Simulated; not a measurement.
Timings for CH3AlO2: PBE, CCSD(T) and more

CH3AlO2 has 7 atoms, and is taken here as neutral and with spin multiplicity 1. A run at the CCSD(T)/def2-TZVPP level (177 basis functions) finished in 43 s, on 2 threads of an Arm Neoverse V1. Every run below took under a minute.

Neighbour distances: Al–O 2.22 Å, C–O 1.15 to 1.17 Å, Al–H 1.59 to 1.60 Å. Single points, run with an electronic-structure code. Each one ran with 2 threads of an Arm Neoverse V1.

Method     Basis                       Energy (hartree)  Correlation energy (hartree)  HOMO–LUMO gap (eV)  Wall time  Notes
LDA        def2-TZVPP (177 functions)  −430.38305        –                             –                   1.0 s
PBE-D4     def2-TZVPP (177 functions)  −432.54213        –                             –                   1.6 s
B97M-V     def2-TZVPP (177 functions)  −432.79074        –                             –                   7.5 s
r²SCAN-D4  def2-TZVPP (177 functions)  −432.75985        –                             –                   3.7 s
HF         STO-3G (27 functions)       −425.79811        –                             –                   0.10 s
B3LYP-D4   def2-TZVPP (177 functions)  −432.91623        –                             –                   2.4 s
PBE0-D4    def2-TZVPP (177 functions)  −432.55851        –                             7.26                2.4 s
ωB97M-V    def2-TZVPP (177 functions)  −432.80539        –                             –                   7.5 s
PBE-QIDH   def2-TZVPP (177 functions)  −432.43881        –                             –                   4.5 s      8 frozen orbitals
MP2        def2-QZVPP (331 functions)  −432.12859        −0.74787                      –                   14 s       8 frozen orbitals
RPA@PBE    def2-TZVPP (177 functions)  −432.42322        −1.11374                      –                   3.8 s      8 frozen orbitals
CCSD(T)    def2-TZVPP (177 functions)  −432.10505        −0.74003                      –                   43 s       8 frozen orbitals

With matching settings and hardware, PBE-QIDH/def2-TZVPP took about 2.9 times as long as PBE-D4/def2-TZVPP, RPA@PBE/def2-TZVPP about 2.5 times and CCSD(T)/def2-TZVPP about 27 times. No ratio to PBE-D4/def2-TZVPP is drawn for MP2/def2-QZVPP, since the runs differ in settings.

The CCSD(T)/def2-TZVPP run was launched with:
    dft run in.yaml --threads 2 --pin off --events-out ev --progress --plain --max-ram 4352MiB

Each time is the wall time of a single run on a host shared with other jobs, which makes it rough. The program was a development build of December 2026, and later builds may differ in speed. Unless noted, its times include a search for a lower state from other starts. Results belong to these settings; their convergence is not shown here.
